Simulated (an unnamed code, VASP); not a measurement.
Ba4Sr4Sn8O24: results and run times by method

The system is an interface cell of composition Ba4Sr4Sn8O24. A run at the HSE06 level (40 atoms, 4×4×1 k mesh) needed 50 s in the unnamed code, on one NVIDIA H100 GPU and 11 threads of an AMD EPYC 7R13 (Zen 3).

Cell: 40 atoms, edges of 4.058, 4.058 and 32.875 Å, angles of 90°. Single points with forces, populations and analysis of states, computed with the unnamed code. Settings: a 4×4×1 k mesh; no spin polarisation. Each one ran with one NVIDIA H100 GPU and 11 threads of an AMD EPYC 7R13 (Zen 3).

Method  Basis        Gap (eV)  Largest force (eV/Å)  Wall time  Notes
r²SCAN  PAW, 500 eV  1.85      0.090                 18 s       also fields on a grid
HSE06   PAW, 420 eV  2.79      0.110                 50 s

No cost ratio is given, since the runs differ in settings.

The cell is the same as above. Single points with forces and stress, run with VASP 6.6.1. Settings: no spin polarisation.

Method  Basis                                k mesh  Gap (eV)  Largest force (eV/Å)  Hardware
PBEsol  PAW (Ba_sv, O, Sn_d, Sr_sv), 520 eV  5×5×1   1.14      0.035                 1 MPI rank, Intel Xeon Platinum 8259CL (Cascade Lake)
r²SCAN  PAW (Ba_sv, O, Sn_d, Sr_sv), 580 eV  4×4×1   1.85      0.112                 1 MPI rank, Intel Xeon

The HSE06 run was launched with:
    dft run in.yaml --threads 11 --pin off --max-ram 161500MiB --runs-dir r --events-out ev --progress --plain --backend cuda --devices 0, --max-vram 75GiB

Times are wall-clock times, each measured once on a shared host, where other jobs can slow it. Other jobs may have used the GPU too. The unnamed code was a development build of December 2026, and later builds may differ in speed. Gaps lie between the cell's highest filled and lowest empty level on the k mesh. The results hold for the settings shown, and need not be converged.
